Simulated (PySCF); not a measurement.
# How long does PBE0 take for CH4O3S?

CH4O3S (SMILES CS(=O)(=[O+])O) has 9 atoms, and is taken here with a charge of +1 and with spin multiplicity 2. A run at the PBE0-D3(BJ)/ma-def2-TZVP level (205 basis functions) took 27 s in PySCF, on 1 thread of an Arm Neoverse N1. Every run below took under five minutes.

Neighbour distances: S–O 1.49 to 1.56 Å, C–S 1.74 Å, O–H 0.98 Å, C–H 1.10 Å. Single points, computed with PySCF 2.14.0 (with in-house routines). Settings: ma-def2-TZVP (205 functions); unrestricted; density fitting. Hardware for each run: 1 thread of an Arm Neoverse N1.
- r²SCAN-D3(BJ): 90 s; energy −663.96543 hartree
- PBE0-D3(BJ) (continuum solvent, acetonitrile): 27 s; energy −663.79809 hartree

No cost ratio is given, since the runs differ in settings.

Times are wall-clock times, each measured once on a host shared with other jobs, which makes it rough. The results hold for the settings shown, and need not be converged.
